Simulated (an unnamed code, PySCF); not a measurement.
# Timings for CH7NOSi: LDA, CCSD(T) and more

CH7NOSi (SMILES CN[SiH2]O) has 11 atoms, and is taken here as neutral and with spin multiplicity 1. A run at the CCSD(T)/def2-TZVPP level (233 basis functions) finished in 5.7 min in the unnamed code, on 2 threads of an Arm Neoverse V2.

Neighbour distances include: Si–O 1.65 Å, Si–N 1.71 Å, C–N 1.45 Å, Si–H 1.48 to 1.49 Å. Single points, computed with the unnamed code. Each one ran with 2 threads of an Arm Neoverse V2.

| Method | Basis | Energy (hartree) | Correlation energy (hartree) | HOMO–LUMO gap (eV) | Dipole (D) | Wall time | Notes |
| --- | --- | --- | --- | --- | --- | --- | --- |
| LDA | def2-TZVPP (233 functions) | −459.38081 | – | 5.31 | – | 1.4 s |  |
| BLYP-D4 | def2-TZVPP (233 functions) | −461.88788 | – | 5.27 | – | 2.1 s |  |
| B97M-V | def2-TZVPP (233 functions) | −461.82826 | – | 5.96 | – | 11 s |  |
| r²SCAN-D4 | def2-TZVPP (233 functions) | −461.81619 | – | 6.20 | 2.02 | 5.5 s | also forces |
| HSE06-D4 | def2-TZVPP (233 functions) | −461.60643 | – | 6.82 | – | 3.4 s |  |
| PBE0-D4 | def2-TZVPP (233 functions) | −461.62249 | – | 7.60 | – | 2.9 s |  |
| r²SCAN0-D4 | def2-TZVPP (233 functions) | −461.79265 | – | 8.16 | – | 5.5 s |  |
| PBE-QIDH | def2-TZVPP (233 functions) | −461.51358 | – | – | – | 6.0 s | 8 frozen orbitals |
| MP2 | def2-QZVPP (451 functions) | −461.17791 | −0.81396 | – | – | 23 s | 8 frozen orbitals |
| RPA@PBE | def2-TZVPP (233 functions) | −461.54723 | −1.25022 | – | – | 6.0 s | 8 frozen orbitals |
| CCSD(T) | def2-TZVPP (233 functions) | −461.16891 | −0.82317 | – | – | 5.7 min | 8 frozen orbitals |

With matching settings and hardware, PBE-QIDH/def2-TZVPP took about 4.5 times as long as LDA/def2-TZVPP, RPA@PBE/def2-TZVPP about 4.5 times and CCSD(T)/def2-TZVPP about 260 times. No ratio to LDA/def2-TZVPP is drawn for r²SCAN-D4/def2-TZVPP or MP2/def2-QZVPP, since the runs differ in settings.

Another geometry was used too. Neighbour distances include: Si–O 1.63 Å, Si–N 1.72 Å, C–N 1.44 Å, Si–H 1.46 Å. NMR calculations with field gradients, computed with PySCF 2.14.0 (with in-house routines). Settings: density fitting. Hardware for each run: 1 thread of an Intel Xeon 6975P-C (Granite Rapids).

| Method | Basis | Mean C shielding (ppm) | Mean H shielding (ppm) | HOMO–LUMO gap (eV) | Notes |
| --- | --- | --- | --- | --- | --- |
| OPBE | 6-31G* (74 functions) | 166.6 | 29.62 | 5.67 |  |
| PBE0 | pcSseg-1 (110 functions) | 158.5 | 28.94 | 7.71 | also fields on a grid |

The CCSD(T)/def2-TZVPP run was launched with `dft run in.yaml --threads 2 --pin off --events-out ev --progress --plain --max-ram 4352MiB`.

Each time is the wall time of a single run on a host shared with other jobs, which makes it rough. The unnamed code was a development build of December 2026, and later builds may differ in speed. Unless noted, its times include a search for a lower state from other starts. Results belong to these settings; their convergence is not shown here.
